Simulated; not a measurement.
How long does CCSD(T) take for BSiH2O?

BSiH2O has 5 atoms, and is taken here as neutral and with spin multiplicity 2. A run at the CCSD(T)/def2-TZVPP level (132 basis functions) finished in 15 s, on 2 threads of an Arm Neoverse V1. Every run below took under a minute.

Neighbour distances: B–Si 1.97 Å, B–O 1.20 Å, Si–H 1.48 Å. Single points, computed with an electronic-structure code. Settings: def2-TZVPP (132 functions); unrestricted. Hardware for each run: 2 threads of an Arm Neoverse V1.

Method     Energy (hartree)  Correlation energy (hartree)  Wall time  Notes
PBE-D4     −390.54441        –                             1.5 s
r²SCAN-D4  −390.73145        –                             3.9 s
B3LYP-D4   −390.84332        –                             2.2 s
PBE0-D4    −390.57165        –                             2.0 s
ωB97M-V    −390.75258        –                             8.5 s
CCSD(T)    −390.16525        −0.46402                      15 s       7 frozen orbitals

No ratio to PBE-D4 is drawn for the higher levels, because of different settings or searches for a lower state.

The CCSD(T) run was launched with:
    dft run in.yaml --threads 2 --pin off --events-out ev --progress --plain --max-ram 4352MiB

Each time is the wall time of a single run on a shared host, where other jobs can slow it. The program was a development build of December 2026, and later builds may differ in speed. Unless noted, its times include a search for a lower state from other starts. The results hold for the settings shown, and need not be converged.
